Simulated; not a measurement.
# Timings for In16AlO24: PBE and HSE06

The system is a supercell of composition In16AlO24. A run at the HSE06 level (41 atoms, 1×1×1 shifted k mesh) took 86 s, on 8 threads of an Intel Xeon 6975P-C (Granite Rapids), building on an earlier run. Every run below took under five minutes.

Cell: 41 atoms, edges of 8.911 Å, angles of 109.5°, 13.28 Å³ per atom. Single points with forces, populations, field gradients and analysis of states, run with an electronic-structure code. Settings: plane waves to 420 eV with PAW; spin-polarised; total moment held; started from an earlier run. Each one ran with 8 threads of an Intel Xeon 6975P-C (Granite Rapids).
- PBE (2×2×2 shifted mesh): 12 s; no gap, largest force 0.533 eV/Å, net moment 1.00 μB
- HSE06 (1×1×1 shifted mesh): 86 s; gap 0.79 eV, largest force 0.332 eV/Å, net moment 1.00 μB

No cost ratio is given, since the runs differ in settings. At one k point in this cell, the results of HSE06 may be off.

The HSE06 run was launched with `dft run input.yaml --threads 8 --pin off --max-ram 18841MiB --backend cpu --events-out ev --progress --plain --runs-dir out`.

Times are wall-clock times, each measured once on a shared host, where other jobs can slow it. The times of the program are those of a development build of December 2026. With spin, its times can include a search for a lower state. Gaps lie between the cell's highest filled and lowest empty level on the k mesh. The 1×1×1 mesh is coarse, and a denser one would cost more. Results belong to these settings; their convergence is not shown here.
